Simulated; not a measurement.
# How long does PBE0 take for WH3O2F3?

WH3O2F3 has 9 atoms, and is taken here as neutral and with spin multiplicity 1. A geometry optimisation at the PBE0-D4/def2-SVP level (117 basis functions) finished in 1.8 min, on 2 threads of an Arm Neoverse V1. Every run below took under five minutes.

Neighbour distances at the start: W–F 1.85 to 1.90 Å, W–O 1.84 to 1.87 Å, W–H 1.71 Å, O–H 0.96 Å. Geometry optimisation, computed with an electronic-structure code. Settings: def2-SVP (117 functions); core potential. PBE0-D4 took 1.8 min on 2 threads of an Arm Neoverse V1. Result: energy −518.24707 hartree, dipole 3.48 D.

Neighbour distances at the start: W–F 1.88 to 1.90 Å, W–O 1.89 to 1.92 Å, W–H 1.72 Å, O–H 0.98 Å. Geometry optimisation, run with an electronic-structure code. Settings: def2-SVP (117 functions); core potential. PBE took 9.5 s on 2 threads of an Intel Xeon 6975P-C (Granite Rapids). Result: energy −518.33127 hartree, dipole 3.12 D.

The PBE0-D4 run was launched with `dft run input.yaml --threads 2 --pin off --max-ram 3072MiB --backend cpu --events-out ev --progress --plain --runs-dir out`.

Times are wall-clock times, each measured once on a shared host, where other jobs can slow it. The times of the program are those of a development build of December 2026. Unless noted, its times include a search for a lower state from other starts. The results hold for the settings shown, and need not be converged.
